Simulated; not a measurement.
# Timings for C2H15AlHfN4O3: PBE, CCSD(T) and more

C2H15AlHfN4O3 has 26 atoms, and is taken here as neutral and with spin multiplicity 1. A run at the CCSD(T)/def2-TZVP level (432 basis functions) finished in 47 s, on one NVIDIA H100 GPU and 4 threads of an AMD EPYC 7R13 (Zen 3). Every run below took under a minute.

Neighbour distances include: Hf–Al 3.24 Å, Hf–O 2.18 Å, Hf–N 2.04 to 2.35 Å, Hf–C 2.98 Å. Single points, run with an electronic-structure code. Settings: core potential. Each one ran with one NVIDIA H100 GPU and 4 threads of an AMD EPYC 7R13 (Zen 3).

| Method | Basis | Energy (hartree) | Dipole (D) | Wall time | Notes |
| --- | --- | --- | --- | --- | --- |
| LDA | def2-TZVPP | −815.67598 | 2.66 | 2.6 s | also forces |
| PBE-D4 | def2-TZVPP | −820.30235 | 2.55 | 2.7 s | also forces |
| B97M-V | def2-TZVPP | −820.87207 | 2.36 | 4.3 s | also forces |
| r²SCAN-D4 | def2-TZVPP | −820.75369 | 2.53 | 3.3 s | also forces |
| B3LYP-D4 | def2-TZVPP | −821.11303 | 2.51 | 3.0 s | also forces |
| PBE0-D4 | def2-TZVPP | −820.31613 | 2.50 | 2.9 s | also forces |
| ωB97M-V | def2-TZVPP | −820.73632 | 2.37 | 4.8 s | also forces |
| B2PLYP | def2-TZVPP | −820.42022 | – | 3.9 s |  |
| MP2 | def2-TZVPP | −819.27253 | – | 2.4 s |  |
| CCSD(T) | def2-TZVP (432 functions) | −819.32138 | – | 47 s |  |

No ratio to PBE-D4/def2-TZVPP is drawn for the higher levels, because of different settings or a GPU on a shared host.

Each time is the wall time of a single run on a host shared with other jobs, which makes it rough. Other jobs may have used the GPU too. The program was a development build of December 2026, and later builds may differ in speed. Unless noted, its times include a search for a lower state from other starts. The results hold for the settings shown, and need not be converged.
